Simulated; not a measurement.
Timings for Hf7AsHO16: PBE, HSE06 and more

The system is a supercell of composition Hf7AsHO16 with a charge of +1 per cell. A run at the HSE06 level (25 atoms, 1×1×1 shifted k mesh) took 41 s, on one NVIDIA H100 GPU and 2 threads of an AMD EPYC 7R13 (Zen 3), building on an earlier run. Every run below took under a minute.

Cell: 25 atoms, edges of 7.192, 7.352 and 7.330 Å, angles of 58.7°, 60.8° and 60.5°, 10.95 Å³ per atom. Single points with forces, run with an electronic-structure code. Settings: a 1×1×1 shifted k mesh; spin-polarised; total moment held. Each one ran with one NVIDIA H100 GPU and 2 threads of an AMD EPYC 7R13 (Zen 3).

Method  Basis                         Gap (eV)  Largest force (eV/Å)  Net moment (μB)  Wall time  Notes
PBE     PAW (an earlier set), 550 eV  0.44      0.022                 1.00             3.3 s
r²SCAN  PAW (an earlier set), 500 eV  0.84      0.626                 1.00             9.2 s
HSE06   PAW (an earlier set), 420 eV  1.63      0.820                 1.00             41 s       started from an earlier run; also populations, field gradients and analysis of states

No ratio to PBE is drawn for r²SCAN or HSE06, since the runs differ in settings. At one k point in this cell, the results of HSE06 may be off.

Times are wall-clock times, each measured once on a shared host, where other jobs can slow it. Other jobs may have used the GPU too. The times of the program are those of a development build of December 2026. With spin, its times can include a search for a lower state. Gaps lie between the cell's highest filled and lowest empty level on the k mesh. The 1×1×1 mesh is coarse, and a denser one would cost more. Results belong to these settings; their convergence is not shown here.
